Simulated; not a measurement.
# Timings for NbB7: PBE, CCSD(T) and more

NbB7 has 8 atoms, and is taken here as neutral and with spin multiplicity 1. A run at the CCSD(T)/def2-SVP level (129 basis functions) took 14 s, on one NVIDIA H100 GPU and 2 threads of an AMD EPYC 7R13 (Zen 3), building on an earlier run. Every run below took under a minute.

Neighbour distances: Nb–B 2.02 to 2.42 Å, B–B 1.54 to 1.89 Å. Single points, run with an electronic-structure code. Settings: no search from other starts; core potential; started from an earlier run.
- PBE-D4 (def2-TZVP, 257 functions; also forces): 4.9 s on 2 threads of an AMD EPYC 7R13 (Zen 3); energy −230.52103 hartree, HOMO–LUMO gap 0.68 eV, dipole 7.07 D
- r²SCAN-D4 (def2-TZVP, 257 functions): 8.0 s on 2 threads of an AMD EPYC 7R13 (Zen 3); energy −230.66560 hartree, HOMO–LUMO gap 1.09 eV
- BHLYP-D4 (def2-TZVP, 257 functions): 11 s on 2 threads of an AMD EPYC 7R13 (Zen 3); energy −230.50413 hartree, HOMO–LUMO gap 3.90 eV
- PBE0-D4 (def2-TZVP, 257 functions): 8.5 s on 2 threads of an AMD EPYC 7R13 (Zen 3); energy −230.48866 hartree, HOMO–LUMO gap 2.47 eV
- B2PLYP (def2-TZVP, 257 functions; 7 frozen orbitals): 13 s on 2 threads of an AMD EPYC 7R13 (Zen 3); energy −230.46875 hartree
- CCSD(T) (def2-SVP, 129 functions; 7 frozen orbitals): 14 s on one NVIDIA H100 GPU and 2 threads of an AMD EPYC 7R13 (Zen 3); energy −229.65229 hartree, correlation energy −1.00492 hartree

No ratio to PBE-D4/def2-TZVP is drawn for the higher levels, since the runs differ in hardware or settings.

The CCSD(T)/def2-SVP run was launched with `dft run in.yaml --threads 2 --pin off --events-out ev --progress --plain --max-ram 31744MiB --backend cuda --devices 0, --max-vram 18GiB`.

Times are wall-clock times, each measured once on a shared host, where other jobs can slow it. Other jobs may have used the GPU too. The program was a development build of December 2026, and later builds may differ in speed. The results hold for the settings shown, and need not be converged.
